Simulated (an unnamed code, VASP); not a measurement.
# The cost of calculations on RbN3Te2

The system is a crystal of composition RbN3Te2. A relaxation of cell and atoms at the r²SCAN+rVV10 level (6 atoms, 6×6×4 k mesh) finished in 1.9 min in the unnamed code, on 2 threads of an Arm Neoverse V2.

Starting cell: 6 atoms, space group P3m1, edges of 3.970, 3.970 and 9.329 Å, angles of 90°, 90° and 120°, 21.22 Å³ per atom. Relaxation of cell and atoms, run with the unnamed code. Settings: plane waves to 500 eV with PAW; a 6×6×4 k mesh; no spin polarisation. r²SCAN+rVV10 took 1.9 min on 2 threads of an Arm Neoverse V2. Result: relaxed volume 21.18 Å³/atom, gap 0.66 eV.

The cell is the same as at the start above. Single point with forces and stress, run with VASP 6.6.1. Settings: plane waves to 600 eV with PAW (N, Rb_sv, Te); a 6×6×2 k mesh; no spin polarisation. PBEsol result: gap 0.52 eV, pressure 0.1 GPa, largest force 0.237 eV/Å.

The r²SCAN+rVV10 run was launched with `dft run input.yaml --threads 2 --pin off --max-ram 2211MiB --backend cpu --events-out ev --progress --plain --runs-dir out`.

Each time is the wall time of a single run on a shared host, where other jobs can slow it. The unnamed code was a development build of December 2026, and later builds may differ in speed. Gaps are read on the k mesh, which can miss the band edges. Results belong to these settings; their convergence is not shown here.
